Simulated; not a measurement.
# CH4ClFOSSi at 8 levels of theory: results, times and hardware

CH4ClFOSSi (SMILES OC(F)(S)[SiH2]Cl) has 10 atoms, and is taken here as neutral and with spin multiplicity 1. A run at the CCSD(T)/def2-TZVPP level (275 basis functions) finished in 4.9 min, on 4 threads of an Arm Neoverse V2.

Neighbour distances include: Si–Cl 2.06 Å, C–S 1.81 Å, Si–C 1.92 Å, C–F 1.39 Å. Single points, run with an electronic-structure code. Each run used 4 threads of an Arm Neoverse V2.

| Method | Basis | Energy (hartree) | Correlation energy (hartree) | HOMO–LUMO gap (eV) | Dipole (D) | Wall time | Notes |
| --- | --- | --- | --- | --- | --- | --- | --- |
| PBE-D4 | def2-TZVPP (275 functions) | −1362.91430 | – | 4.90 | 1.08 | 2.8 s | also forces |
| r²SCAN-D4 | def2-TZVPP (275 functions) | −1363.45546 | – | 5.49 | 1.15 | 6.0 s | also forces |
| B3LYP-D4 | def2-TZVPP (275 functions) | −1363.70232 | – | 6.62 | 1.20 | 6.5 s | also forces |
| PBE0-D4 | def2-TZVPP (275 functions) | −1363.01089 | – | 7.08 | – | 4.1 s |  |
| ωB97X-V | def2-TZVPP (275 functions) | −1363.39270 | – | 11.60 | – | 9.5 s |  |
| B2PLYP | def2-TZVPP (275 functions) | −1363.11970 | – | – | – | 6.5 s | 18 frozen orbitals |
| MP2 | def2-QZVPP (501 functions) | −1361.90916 | −1.24087 | – | – | 25 s | 18 frozen orbitals |
| CCSD(T) | def2-TZVPP (275 functions) | −1361.86554 | −1.23970 | – | – | 4.9 min | 18 frozen orbitals |

At the same numerical settings on the same kind of machine, r²SCAN-D4/def2-TZVPP took about 2.1 times as long as PBE-D4/def2-TZVPP, and B3LYP-D4/def2-TZVPP about 2.3 times. No ratio to PBE-D4/def2-TZVPP is drawn for the other higher levels, since the runs differ in settings.

The CCSD(T)/def2-TZVPP run was launched with `dft run in.yaml --threads 4 --pin off --events-out ev --progress --plain --max-ram 10444MiB`.

Each time is the wall time of a single run on a host shared with other jobs, which makes it rough. The times of the program are those of a development build of December 2026. Unless noted, its times include a search for a lower state from other starts. Results belong to these settings; their convergence is not shown here.
